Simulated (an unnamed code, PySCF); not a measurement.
# What r²SCAN and CCSD(T) cost for C3H10SeSi

C3H10SeSi (SMILES CC(C)[Se][SiH3]) has 15 atoms, and is taken here as neutral and with spin multiplicity 1. A run at the CCSD(T)/def2-SVP level (142 basis functions) took 25 s in the unnamed code, on 4 threads of an Arm Neoverse V1.

Neighbour distances include: Si–Se 2.29 Å, C–Se 2.01 Å, C–C 1.52 to 1.53 Å, Si–H 1.49 Å. Single points, computed with the unnamed code. Hardware for each run: 4 threads of an Arm Neoverse V1.

| Method | Basis | Energy (hartree) | Correlation energy (hartree) | Wall time | Notes |
| --- | --- | --- | --- | --- | --- |
| MP2 | def2-TZVPP (323 functions) | −2809.21537 | −0.93829 | 8.7 s | 17 frozen orbitals |
| CCSD(T) | def2-SVP (142 functions) | −2808.61566 | −0.86818 | 25 s | 17 frozen orbitals |

No cost ratio is given, since the runs differ in settings.

Another geometry was used too. Neighbour distances include: Si–Se 2.27 Å, C–Se 1.99 Å, C–C 1.52 Å, Si–H 1.49 to 1.50 Å. TDDFT calculation with polarisability, computed with PySCF 2.14.0 (with in-house routines). Settings: def2-SVPD (205 functions); density fitting; continuum solvent, chloroform; CAM-B3LYP (6 singlets). Result: lowest singlet excitation 5.00 eV, HOMO–LUMO gap 8.63 eV.

Another geometry was used too. Neighbour distances include: Si–Se 2.27 Å, C–Se 2.01 Å, C–C 1.52 Å, Si–H 1.45 to 1.46 Å. Single point, run with the unnamed code. Settings: def2-SVP (142 functions); no search from other starts. r²SCAN-D4 took 2.0 s on 4 threads of an Arm Neoverse V1. Result: energy −2810.82037 hartree.

The CCSD(T)/def2-SVP run was launched with `dft run input.yaml --threads 4 --pin off --max-ram 7830MiB --events-out events.jsonl --progress --plain --runs-dir runs`.

Times are wall-clock times, each measured once on a host shared with other jobs, which makes it rough. The unnamed code was a development build of December 2026, and later builds may differ in speed. Unless noted, its times include a search for a lower state from other starts. The results hold for the settings shown, and need not be converged.
